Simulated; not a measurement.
# What PBEsol and HSE06 cost for Ga32N31Br

The system is a supercell of composition Ga32N31Br. A run at the HSE06 level (64 atoms, 1×1×1 shifted k mesh) needed 15 s, on one NVIDIA GB200 GPU and 8 threads of an Arm Neoverse V2. Every run below took under a minute.

Cell: 64 atoms, edges of 8.996 Å, angles of 90°, 11.38 Å³ per atom. Single point with forces, populations and analysis of states, run with an electronic-structure code. Settings: plane waves to 420 eV with PAW; a 1×1×1 shifted k mesh; no spin polarisation; symmetry off. HSE06 took 15 s on one NVIDIA GB200 GPU and 8 threads of an Arm Neoverse V2. Result: gap 1.05 eV, largest force 0.089 eV/Å.

At one k point in this cell, the results of HSE06 may be off.

Starting cell: 64 atoms, edges of 8.996 Å, angles of 90°, 11.38 Å³ per atom. Its atoms' positions may differ from those above. Relaxation of the atoms, run with an electronic-structure code. Further output: populations. Settings: plane waves to 420 eV with PAW; a 1×1×1 shifted k mesh; no spin polarisation; symmetry off. PBEsol took 5.2 s on one NVIDIA GB200 GPU and 8 threads of an Arm Neoverse V2. Result: gap 0.74 eV.

The HSE06 run was launched with `dft run in.yaml --threads 8 --pin off --max-ram 118750MiB --runs-dir r --events-out ev --progress --plain --backend cuda --devices 0, --max-vram 170GiB`.

Times are wall-clock times, each measured once on a host shared with other jobs, which makes it rough. Other jobs may have used the GPU too. The times of the program are those of a development build of December 2026. Gaps lie between the cell's highest filled and lowest empty level on the k mesh. The 1×1×1 mesh is coarse, and a denser one would cost more. The results hold for the settings shown, and need not be converged.
